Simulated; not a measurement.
The cost of calculations on CH6AlNOSi

CH6AlNOSi (SMILES C=[N][Al]([OH])[SiH3]) has 11 atoms, and is taken here as neutral and with spin multiplicity 1. A run at the CCSD(T)/def2-TZVPP level (261 basis functions) needed 37 s, on 4 threads of an Intel Xeon 6975P-C (Granite Rapids).

Neighbour distances include: Al–Si 2.43 Å, Al–O 1.70 Å, Al–N 1.75 Å, C–N 1.24 Å. Single points, computed with an electronic-structure code. Each one ran with 4 threads of an Intel Xeon 6975P-C (Granite Rapids).

Method     Basis                       Energy (hartree)  Correlation energy (hartree)  HOMO–LUMO gap (eV)  Dipole (D)  Wall time  Notes
PBE-D4     def2-TZVPP (261 functions)  −703.27451        –                             3.21                2.55        1.4 s      also forces
r²SCAN-D4  def2-TZVPP (261 functions)  −703.61296        –                             3.68                2.67        2.3 s      also forces
B3LYP-D4   def2-TZVPP (261 functions)  −703.82291        –                             5.16                2.66        2.6 s      also forces
PBE0-D4    def2-TZVPP (261 functions)  −703.32997        –                             5.60                –           1.6 s
ωB97X-V    def2-TZVPP (261 functions)  −703.61444        –                             10.28               –           4.0 s
B2PLYP     def2-TZVPP (261 functions)  −703.39509        –                             –                   –           3.0 s      13 frozen orbitals
MP2        def2-QZVPP (491 functions)  −702.55995        −0.85790                      –                   –           12 s       13 frozen orbitals
CCSD(T)    def2-TZVPP (261 functions)  −702.55372        −0.87586                      –                   –           37 s       13 frozen orbitals

At the same numerical settings on the same kind of machine, r²SCAN-D4/def2-TZVPP took about 1.7 times as long as PBE-D4/def2-TZVPP, and B3LYP-D4/def2-TZVPP about 1.9 times. No ratio to PBE-D4/def2-TZVPP is drawn for the other higher levels, since the runs differ in settings.

The CCSD(T)/def2-TZVPP run was launched with:
    dft run in.yaml --threads 4 --pin off --events-out ev --progress --plain --max-ram 10444MiB

Times are wall-clock times, each measured once on a host shared with other jobs, which makes it rough. The program was a development build of December 2026, and later builds may differ in speed. Unless noted, its times include a search for a lower state from other starts. The results hold for the settings shown, and need not be converged.
